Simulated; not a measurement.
# CH3BClLiSi at 3 levels of theory: results, times and hardware

CH3BClLiSi has 8 atoms, and is taken here as neutral and with spin multiplicity 1. A run at the CCSD(T)/def2-SVP level (88 basis functions) finished in 14 s, on 1 thread of an AMD EPYC (Zen 3). Every run below took under a minute.

Neighbour distances include: B–Cl 1.92 Å, Si–C 1.78 Å, Li–Cl 2.30 Å, Li–Si 2.46 Å. Single points, run with an electronic-structure code. Each run used 1 thread of an AMD EPYC (Zen 3).

| Method | Basis | Energy (hartree) | Correlation energy (hartree) | Wall time | Notes |
| --- | --- | --- | --- | --- | --- |
| MP2 | def2-TZVPP (207 functions) | −820.85766 | −0.60555 | 16 s | 12 frozen orbitals |
| CCSD(T) | def2-SVP (88 functions) | −820.43118 | −0.50907 | 14 s | 12 frozen orbitals |

No cost ratio is given, since the runs differ in settings.

Another geometry was used too. Neighbour distances include: B–Cl 1.81 Å, Si–C 1.82 Å, Li–Cl 2.19 Å, Li–Si 2.49 Å. Single point, run with an electronic-structure code. Settings: def2-SVP (88 functions); no search from other starts. r²SCAN-D4 took 7.2 s on 1 thread of an AMD EPYC (Zen 3). Result: energy −821.60955 hartree.

The CCSD(T)/def2-SVP run was launched with `dft run input.yaml --threads 1 --pin off --max-ram 2610MiB --events-out events.jsonl --progress --plain --runs-dir runs`.

Each time is the wall time of a single run on a host shared with other jobs, which makes it rough. The program was a development build of December 2026, and later builds may differ in speed. Unless noted, its times include a search for a lower state from other starts. Results belong to these settings; their convergence is not shown here.
